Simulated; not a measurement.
Timings for C3H4Al: HF and r²SCAN

C3H4Al (SMILES [CH]1=[C]2[CH2][AlH-]12) has 8 atoms, and is taken here with a charge of −1 and with spin multiplicity 1. A run at the r²SCAN-D4/def2-SVPD level (116 basis functions) took 3.0 s, on 2 threads of an Intel Xeon at 2.5 GHz (Skylake/Cascade Lake). Every run below took under ten seconds.

Neighbour distances: Al–C 2.06 to 2.39 Å, C–C 1.31 to 1.45 Å, Al–H 1.81 Å, C–H 1.09 to 1.10 Å. Single points, computed with an electronic-structure code. Each run used 2 threads of an Intel Xeon at 2.5 GHz (Skylake/Cascade Lake).

Method     Basis                      Energy (hartree)  HOMO–LUMO gap (eV)  Wall time  Notes
r²SCAN-D4  def2-SVPD (116 functions)  −358.81718        1.75                3.0 s      no search from other starts
HF         STO-3G (28 functions)      −353.15993        –                   0.35 s

No ratio is drawn from the two times, since the runs differ in settings. The highest filled level lies above zero in at least one run, where the extra charge is then held only by the finite basis.

The r²SCAN-D4/def2-SVPD run was launched with:
    dft run input.yaml --threads 2 --pin off --max-ram 4350MiB --events-out events.jsonl --progress --plain --runs-dir runs

Times are wall-clock times, each measured once on a host shared with other jobs, which makes it rough. The program was a development build of December 2026, and later builds may differ in speed. Unless noted, its times include a search for a lower state from other starts. Results belong to these settings; their convergence is not shown here.
